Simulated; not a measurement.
How long does CCSD(T) take for C4H2FN3?

C4H2FN3 (SMILES N#Cc1nc[nH]c1F) has 10 atoms, and is taken here as neutral and with spin multiplicity 1. A run at the CCSD(T)/def2-SVP level (122 basis functions) took 48 s, on 2 threads of an Intel Xeon at 2.5 GHz (Skylake/Cascade Lake). Every run below took under a minute.

Neighbour distances include: C–F 1.31 Å, C–N 1.16 to 1.38 Å, C–C 1.38 to 1.42 Å, N–H 1.01 Å. Single points, run with an electronic-structure code. Each run used 2 threads of an Intel Xeon at 2.5 GHz (Skylake/Cascade Lake).

Method   Basis                       Energy (hartree)  Correlation energy (hartree)  Wall time  Notes
MP2      def2-TZVPP (276 functions)  −416.98803        −1.43896                      26 s       8 frozen orbitals
CCSD(T)  def2-SVP (122 functions)    −416.29351        −1.22896                      48 s       8 frozen orbitals

No ratio is drawn from the two times, since the runs differ in settings.

Another geometry was used too. Neighbour distances include: C–F 1.32 Å, C–N 1.15 to 1.37 Å, C–C 1.38 to 1.41 Å, N–H 1.01 Å. Single point, run with an electronic-structure code. Settings: def2-SVP (122 functions); no search from other starts. r²SCAN-D4 took 4.5 s on 2 threads of an Intel Xeon at 2.5 GHz (Skylake/Cascade Lake). Result: energy −417.16137 hartree, HOMO–LUMO gap 5.23 eV.

The CCSD(T)/def2-SVP run was launched with:
    dft run input.yaml --threads 2 --pin off --max-ram 5220MiB --events-out events.jsonl --progress --plain --runs-dir runs

Each time is the wall time of a single run on a host shared with other jobs, which makes it rough. The times of the program are those of a development build of December 2026. Unless noted, its times include a search for a lower state from other starts. The results hold for the settings shown, and need not be converged.
